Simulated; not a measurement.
GeSiCl at 10 levels of theory: results, times and hardware

GeSiCl has 3 atoms, and is taken here as neutral and with spin multiplicity 2. A run at the CCSDT(Q)/cc-pVTZ level (111 basis functions) finished in 4.2 min, on one NVIDIA H100 GPU and 2 threads of an AMD EPYC 7R13 (Zen 3). Every run below took under five minutes.

Neighbour distances: Ge–Cl 2.19 Å, Ge–Si 2.41 Å. Single points, run with an electronic-structure code.

Method    Basis                    Energy (hartree)  Correlation energy (hartree)  Wall time  Hardware                                               Notes
PBE       cc-pVTZ (111 functions)  −2826.07188       –                             27 s       1 × NVIDIA H100 + 2 threads, AMD EPYC 7R13 (Zen 3)     unrestricted
r²SCAN    cc-pVTZ (111 functions)  −2826.64804       –                             17 s       1 × NVIDIA H100 + 2 threads, AMD EPYC 7R13 (Zen 3)     unrestricted
HF        cc-pVTZ (111 functions)  −2823.84158       –                             52 s       1 thread, AMD EPYC 7R13 (Zen 3)                        unrestricted
B3LYP     cc-pVTZ (111 functions)  −2826.79556       –                             9.0 s      1 × NVIDIA H100 + 2 threads, AMD EPYC 7R13 (Zen 3)     unrestricted
PBE0      cc-pVTZ (111 functions)  −2826.18134       –                             11 s       1 × NVIDIA H100 + 2 threads, AMD EPYC 7R13 (Zen 3)     unrestricted
ωB97M-V   cc-pVTZ (111 functions)  −2826.55954       –                             12 s       1 × NVIDIA H100 + 2 threads, AMD EPYC 7R13 (Zen 3)     unrestricted
B2PLYP    cc-pVTZ (111 functions)  −2826.05228       –                             11 s       1 × NVIDIA H100 + 2 threads, AMD EPYC 7R13 (Zen 3)     24 frozen orbitals; unrestricted
RPA@PBE   cc-pVTZ (111 functions)  −2824.41896       −0.62940                      26 s       1 × NVIDIA H100 + 2 threads, AMD EPYC 7R13 (Zen 3)     24 frozen orbitals; unrestricted
CCSD(T)   cc-pVDZ (63 functions)   −2824.04686       −0.31712                      69 s       1 thread, Intel Xeon Platinum 8488C (Sapphire Rapids)  24 frozen orbitals; restricted open-shell; also forces
CCSDT(Q)  cc-pVTZ (111 functions)  −2824.24449       −0.41775                      4.2 min    1 × NVIDIA H100 + 2 threads, AMD EPYC 7R13 (Zen 3)     24 frozen orbitals; restricted open-shell

No ratio to PBE/cc-pVTZ is drawn for the higher levels, because of different hardware or settings or searches for a lower state. ⟨S²⟩ of the unrestricted determinant reaches 1.71, against 0.75 for a pure spin state. The T1 diagnostic reaches 0.045, so coupled cluster is less dependable here than usual.

The CCSDT(Q)/cc-pVTZ run was launched with:
    dft run in.yaml --threads 2 --pin off --events-out ev --progress --plain --max-ram 24576MiB --backend cuda --devices 0, --max-vram 18GiB

Each time is the wall time of a single run on a host shared with other jobs, which makes it rough. Other jobs may have used the GPU too. The times of the program are those of a development build of December 2026. Unless noted, its times include a search for a lower state from other starts. The results hold for the settings shown, and need not be converged.
